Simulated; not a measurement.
# CH7BFNSn: results and run times by method

CH7BFNSn has 12 atoms, and is taken here as neutral and with spin multiplicity 1. A run at the CCSD(T)/def2-TZVPP level (272 basis functions) took 6.3 min, on 4 threads of an Arm Neoverse V2. Every run below took under ten minutes.

Neighbour distances include: B–Sn 2.29 Å, C–F 1.32 Å, C–N 1.32 Å, B–C 1.52 Å. Single points, run with an electronic-structure code. Settings: core potential. Hardware for each run: 4 threads of an Arm Neoverse V2.

| Method | Basis | Energy (hartree) | Correlation energy (hartree) | HOMO–LUMO gap (eV) | Dipole (D) | Wall time | Notes |
| --- | --- | --- | --- | --- | --- | --- | --- |
| PBE-D4 | def2-TZVPP (272 functions) | −435.86934 | – | 3.68 | 4.68 | 2.4 s | also forces |
| r²SCAN-D4 | def2-TZVPP (272 functions) | −436.09505 | – | 4.06 | 4.73 | 4.5 s | also forces |
| PBE0-D4 | def2-TZVPP (272 functions) | −435.89211 | – | 5.51 | – | 2.9 s |  |
| ωB97M-V | def2-TZVPP (272 functions) | −435.98274 | – | 9.40 | 4.92 | 12 s | also forces |
| ωB97X-V | def2-TZVPP (272 functions) | −436.03486 | – | 9.63 | – | 8.0 s |  |
| B2PLYP | def2-TZVPP (272 functions) | −435.74566 | – | – | – | 6.0 s | 8 frozen orbitals |
| MP2 | def2-QZVPP (520 functions) | −435.27209 | −1.34829 | – | – | 28 s | 8 frozen orbitals |
| CCSD(T) | def2-TZVPP (272 functions) | −435.06285 | −1.15072 | – | – | 6.3 min | 8 frozen orbitals |

At the same numerical settings on the same kind of machine, r²SCAN-D4/def2-TZVPP took about 1.9 times as long as PBE-D4/def2-TZVPP, and ωB97M-V/def2-TZVPP about 4.9 times. No ratio to PBE-D4/def2-TZVPP is drawn for the other higher levels, since the runs differ in settings.

The CCSD(T)/def2-TZVPP run was launched with `dft run in.yaml --threads 4 --pin off --events-out ev --progress --plain --max-ram 10444MiB`.

Times are wall-clock times, each measured once on a host shared with other jobs, which makes it rough. The program was a development build of December 2026, and later builds may differ in speed. Unless noted, its times include a search for a lower state from other starts. The results hold for the settings shown, and need not be converged.
